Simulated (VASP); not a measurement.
# Be3Cd2S at 2 levels of theory: results, times and hardware

The system is a crystal of composition Be3Cd2S. A run at the r²SCAN level (6 atoms, 12×12×8 k mesh) finished in 11 min in VASP, with 1 MPI rank on an Intel Xeon.

Cell: 6 atoms, space group P6/mmm, edges of 4.820, 4.820 and 4.565 Å, angles of 90°, 90° and 120°, 15.31 Å³ per atom. Single points with forces and stress, run with VASP 6.6.1. Settings: a 12×12×8 k mesh; no spin polarisation. Each one ran with 1 MPI rank on an Intel Xeon.

| Method | Basis | Gap (eV) | Pressure (GPa) | Wall time | Notes |
| --- | --- | --- | --- | --- | --- |
| PBE | PAW (Be, Cd, S), 600 eV | none | 0.2 | 2.5 min | also fields on a grid |
| r²SCAN | PAW (Be, Cd, S), 660 eV | none | −0.8 | 11 min |  |

No cost ratio is given, since the runs differ in settings. The time of r²SCAN includes a first step with PBE, which took 2.8 min.

Each step of the r²SCAN run was launched with `mpirun -np 1 vasp_std > vasp.out`.

Times are wall-clock times, each measured once on a shared host, where other jobs can slow it. The results hold for the settings shown, and need not be converged.
